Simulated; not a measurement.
# How long does MP2 take for C4H3O2?

C4H3O2 has 9 atoms, and is taken here with a charge of +1 and with spin multiplicity 1. A run at the MP2/def2-QZVPP level (426 basis functions) finished in 19 s, on 4 threads of an Intel Xeon Platinum 8259CL (Cascade Lake). Every run below took under five minutes.

Neighbour distances: C–O 1.15 to 1.57 Å, C–C 1.33 to 1.47 Å, C–H 1.08 to 1.09 Å. Single points, run with an electronic-structure code. Each one ran with 4 threads of an Intel Xeon Platinum 8259CL (Cascade Lake).

| Method | Basis | Energy (hartree) | Correlation energy (hartree) | Wall time | Notes |
| --- | --- | --- | --- | --- | --- |
| LDA | def2-TZVPP | −301.98237 | – | 1.2 s |  |
| PBE-D4 | def2-TZVPP | −304.12089 | – | 1.7 s |  |
| r²SCAN-D4 | def2-TZVPP | −304.29864 | – | 2.6 s |  |
| B3LYP-D4 | def2-TZVPP | −304.46660 | – | 2.2 s |  |
| PBE0-D4 | def2-SVP (99 functions) | −303.77173 | – | 0.87 s |  |
| ωB97M-V | def2-TZVPP | −304.36301 | – | 5.5 s |  |
| B2PLYP | def2-TZVPP | −304.23127 | – | 5.1 s | 6 frozen orbitals |
| MP2 | def2-QZVPP (426 functions) | −303.88274 | −1.11851 | 19 s | 6 frozen orbitals |
| CCSD(T) | def2-TZVPP | −303.86356 | −1.11236 | 73 s | 6 frozen orbitals |

With matching settings and hardware, ωB97M-V/def2-TZVPP took about 3.1 times as long as PBE-D4/def2-TZVPP, B2PLYP/def2-TZVPP about 2.9 times and CCSD(T)/def2-TZVPP about 42 times. No ratio to PBE-D4/def2-TZVPP is drawn for PBE0-D4/def2-SVP or MP2/def2-QZVPP, since the runs differ in settings.

The MP2/def2-QZVPP run was launched with `dft run input.yaml --threads 4 --pin off --max-ram 10240MiB --backend cpu --events-out ev --progress --plain --runs-dir out`.

Each time is the wall time of a single run on a host shared with other jobs, which makes it rough. The times of the program are those of a development build of December 2026. Unless noted, its times include a search for a lower state from other starts. The results hold for the settings shown, and need not be converged.
